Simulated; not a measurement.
# C3H5Ge: results and run times by method

C3H5Ge (SMILES [CH]1=[Ge-][CH2]C1) has 9 atoms, and is taken here with a charge of −1 and with spin multiplicity 1. A run at the r²SCAN-D4/def2-SVPD level (138 basis functions) finished in 5.1 s, on 2 threads of an Intel Xeon at 2.5 GHz (Skylake/Cascade Lake). Every run below took under ten seconds.

Neighbour distances: Ge–C 1.84 to 2.07 Å, C–C 1.49 to 1.53 Å, C–H 1.10 to 1.12 Å. Single points, run with an electronic-structure code. Each one ran with 2 threads of an Intel Xeon at 2.5 GHz (Skylake/Cascade Lake).

| Method | Basis | Energy (hartree) | Wall time | Notes |
| --- | --- | --- | --- | --- |
| r²SCAN-D4 | def2-SVPD (138 functions) | −2193.86451 | 5.1 s | no search from other starts |
| HF | STO-3G (38 functions) | −2166.64036 | 0.62 s |  |

No cost ratio is given, since the runs differ in settings.

The r²SCAN-D4/def2-SVPD run was launched with `dft run input.yaml --threads 2 --pin off --max-ram 4350MiB --events-out events.jsonl --progress --plain --runs-dir runs`.

Each time is the wall time of a single run on a shared host, where other jobs can slow it. The times of the program are those of a development build of December 2026. Unless noted, its times include a search for a lower state from other starts. Results belong to these settings; their convergence is not shown here.
